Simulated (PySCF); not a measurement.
# C6H6F3N: results and run times by method

C6H6F3N (SMILES Cn1ccc(C(F)(F)F)c1) has 16 atoms, and is taken here as neutral and with spin multiplicity 1. A TDDFT calculation at the PBE0/def2-SVPD level (257 basis functions) finished in 93 s in PySCF, on 1 thread of an Arm Neoverse N1.

Neighbour distances: C–F 1.35 Å, C–N 1.35 to 1.44 Å, C–C 1.37 to 1.48 Å, C–H 1.07 to 1.09 Å. TDDFT calculations with polarisability, run with PySCF 2.14.0 (with in-house routines). Settings: density fitting. Hardware for each run: 1 thread of an Arm Neoverse N1.

| Method | Basis | Lowest singlet excitation (eV) | HOMO–LUMO gap (eV) | Wall time | Notes |
| --- | --- | --- | --- | --- | --- |
| LC-ωPBE | ANO-RCC-VDZP (170 functions) | 6.93 | 11.00 | 3.0 min | 6 singlets and 5 triplets; Tamm–Dancoff |
| PBE0 | def2-SVPD (257 functions) | 6.16 | 7.03 | 93 s | 6 singlets and 2 triplets |

No cost ratio is given, since the runs differ in settings.

Each time is the wall time of a single run on a host shared with other jobs, which makes it rough. The results hold for the settings shown, and need not be converged.
